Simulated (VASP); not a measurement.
# YbF2: results and run times by method

The system is a slab of composition YbF2. A run at the r²SCAN level (3 atoms, 15×15×1 k mesh) took 2.2 h in VASP, with 1 MPI rank on an Intel Xeon.

Cell: 3 atoms, edges of 3.692, 3.692 and 32.000 Å, angles of 90°, 90° and 120°. Single points with forces and stress, run with VASP 6.6.1. Settings: a 15×15×1 k mesh; no spin polarisation.
- PBE-D3(BJ) (plane waves to 520 eV with PAW (F, Yb); also fields on a grid): 16 min with 1 MPI rank on an AMD EPYC 9R45 (Zen 5); no gap, largest force 0.001 eV/Å
- r²SCAN (plane waves to 800 eV with PAW (F, Yb)): 2.2 h with 1 MPI rank on an Intel Xeon; no gap, largest force 0.217 eV/Å

No ratio is drawn from the two times, since the runs differ in hardware and settings. The time of r²SCAN includes a first step with PBE, which took 27 min.

Each step of the r²SCAN run was launched with `mpirun -np 1 vasp_std > vasp.out`.

Each time is the wall time of a single run on a host shared with other jobs, which makes it rough. The results hold for the settings shown, and need not be converged.
